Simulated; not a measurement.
# How long does HSE06 take for Ge5Si19O48?

The system is a periodic cell of composition Ge5Si19O48. A run at the HSE06 level (72 atoms, 1×1×1 shifted k mesh) took 44 s, on one NVIDIA H100 GPU and 2 threads of an AMD EPYC 7R13 (Zen 3). Every run below took under a minute.

Cell: 72 atoms, space group P1, edges of 9.906, 9.930 and 10.959 Å, angles of 90°, 90° and 120°, 12.97 Å³ per atom. Single point with forces, populations and analysis of states, computed with an electronic-structure code. Settings: plane waves to 420 eV with PAW; a 1×1×1 shifted k mesh; no spin polarisation; symmetry off. HSE06 took 44 s on one NVIDIA H100 GPU and 2 threads of an AMD EPYC 7R13 (Zen 3). Result: gap 7.18 eV, largest force 0.440 eV/Å.

Starting cell: 72 atoms, space group P1, edges of 9.917, 9.917 and 10.979 Å, angles of 90°, 90° and 120°, 12.99 Å³ per atom. Relaxation of the atoms and part of the cell, computed with an electronic-structure code. Further output: populations. Settings: plane waves to 420 eV with PAW; a 1×1×1 shifted k mesh; no spin polarisation; symmetry off. PBEsol took 47 s on one NVIDIA H100 GPU and 2 threads of an AMD EPYC 7R13 (Zen 3). Result: relaxed volume 12.97 Å³/atom, gap 5.13 eV.

The HSE06 run was launched with `dft run in.yaml --threads 2 --pin off --max-ram 30400MiB --runs-dir r --events-out ev --progress --plain --backend cuda --devices 0, --max-vram 18GiB`.

Times are wall-clock times, each measured once on a host shared with other jobs, which makes it rough. Other jobs may have used the GPU too. The program was a development build of December 2026, and later builds may differ in speed. Gaps are read on the k mesh, which can miss the band edges. The 1×1×1 mesh is coarse, and a denser one would cost more. The results hold for the settings shown, and need not be converged.
